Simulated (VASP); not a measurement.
# The cost of calculations on Sn2Ge2O8

The system is an interface cell of composition Sn2Ge2O8. A run at the HSE06 level (12 atoms, 4×4×1 k mesh) finished in 30 min in VASP, with 1 MPI rank on an Intel Xeon.

Cell: 12 atoms, edges of 4.428, 4.428 and 6.284 Å, angles of 90°. Single points with forces and stress, computed with VASP 6.6.1. Settings: no spin polarisation. Each one ran with 1 MPI rank on an Intel Xeon.
- PBEsol (plane waves to 520 eV with PAW (Ge_d, O, Sn_d); 5×5×2 mesh): 71 s; gap 1.35 eV, largest force 0.042 eV/Å
- r²SCAN (plane waves to 580 eV with PAW (Ge_d, O, Sn_d); 4×4×1 mesh): 2.6 min; gap 2.09 eV, largest force 0.246 eV/Å
- HSE06 (plane waves to 520 eV with PAW (Ge_d, O, Sn_d); 4×4×1 mesh; PRECFOCK = Fast): 30 min; gap 3.25 eV, largest force 0.240 eV/Å

No ratio to PBEsol is drawn for r²SCAN or HSE06, since the runs differ in settings. The times of r²SCAN and HSE06 include a first step with PBE, which took 46 s and 35 s.

Each step of the HSE06 run was launched with `mpirun -np 1 vasp_std > vasp.out`.

Each time is the wall time of a single run on a shared host, where other jobs can slow it. Gaps lie between the cell's highest filled and lowest empty level on the k mesh. The 4×4×1 mesh is coarse, and a denser one would cost more. The results hold for the settings shown, and need not be converged.
